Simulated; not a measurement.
# What r²SCAN and PBE0 cost for C4H8AlNO

C4H8AlNO (SMILES C[O][Al]([CH3])[CH2]C#N) has 15 atoms, and is taken here as neutral and with spin multiplicity 3, which need not be its ground state. A run at the PBE0/def2-SVPD level (211 basis functions) finished in 22 s, on 2 threads of an Intel Xeon 6975P-C (Granite Rapids).

Neighbour distances include: Al–O 1.69 Å, Al–C 1.95 to 2.00 Å, C–O 1.40 Å, C–N 1.16 Å. Single point, run with an electronic-structure code. Settings: def2-SVPD (211 functions); unrestricted. PBE0 took 22 s on 2 threads of an Intel Xeon 6975P-C (Granite Rapids). Result: energy −528.76189 hartree.

Another geometry was used too. Neighbour distances include: Al–O 1.64 Å, Al–C 1.99 to 2.04 Å, C–O 1.40 Å, C–N 1.15 Å. Single point, computed with an electronic-structure code. Settings: def2-SVP (142 functions); unrestricted; no search from other starts. r²SCAN-D4 took 3.3 s on 2 threads of an Intel Xeon 6975P-C (Granite Rapids). Result: energy −529.01289 hartree.

The PBE0/def2-SVPD run was launched with `dft run input.yaml --threads 2 --pin off --max-ram 5220MiB --events-out events.jsonl --progress --plain --runs-dir runs`.

Each time is the wall time of a single run on a shared host, where other jobs can slow it. The times of the program are those of a development build of December 2026. Unless noted, its times include a search for a lower state from other starts. Results belong to these settings; their convergence is not shown here.
